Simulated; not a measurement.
# How long does r²SCAN take for Sc2Cu30I32?

The system is a supercell of composition Sc2Cu30I32. A run at the r²SCAN level (64 atoms, 1×1×1 shifted k mesh) finished in 25 s, on one NVIDIA GB200 GPU and 8 threads of an Arm Neoverse V2. Every run below took under a minute.

Cell: 64 atoms, edges of 11.882 Å, angles of 90°, 26.21 Å³ per atom. Single point with forces, populations and analysis of states, run with an electronic-structure code. Settings: plane waves to 500 eV with PAW; a 1×1×1 shifted k mesh; spin-polarised; symmetry off; total moment held. r²SCAN took 25 s on one NVIDIA GB200 GPU and 8 threads of an Arm Neoverse V2. Result: gap 0.32 eV, largest force 0.084 eV/Å, net moment 2.00 μB.

Starting cell: 64 atoms, edges of 11.882 Å, angles of 90°, 26.21 Å³ per atom. Its atoms' positions may differ from those above. Relaxation of the atoms, computed with an electronic-structure code. Further output: populations. Settings: plane waves to 420 eV with PAW; a 1×1×1 shifted k mesh; no spin polarisation; symmetry off. PBEsol took 51 s on one NVIDIA GB200 GPU and 8 threads of an Arm Neoverse V2. Result: gap 0.63 eV.

The r²SCAN run was launched with `dft run in.yaml --threads 8 --pin off --max-ram 118750MiB --runs-dir r --events-out ev --progress --plain --backend cuda --devices 0, --max-vram 170GiB`.

Times are wall-clock times, each measured once on a host shared with other jobs, which makes it rough. Other jobs may have used the GPU too. The program was a development build of December 2026, and later builds may differ in speed. With spin, its times can include a search for a lower state. Gaps lie between the cell's highest filled and lowest empty level on the k mesh. Results belong to these settings; their convergence is not shown here.
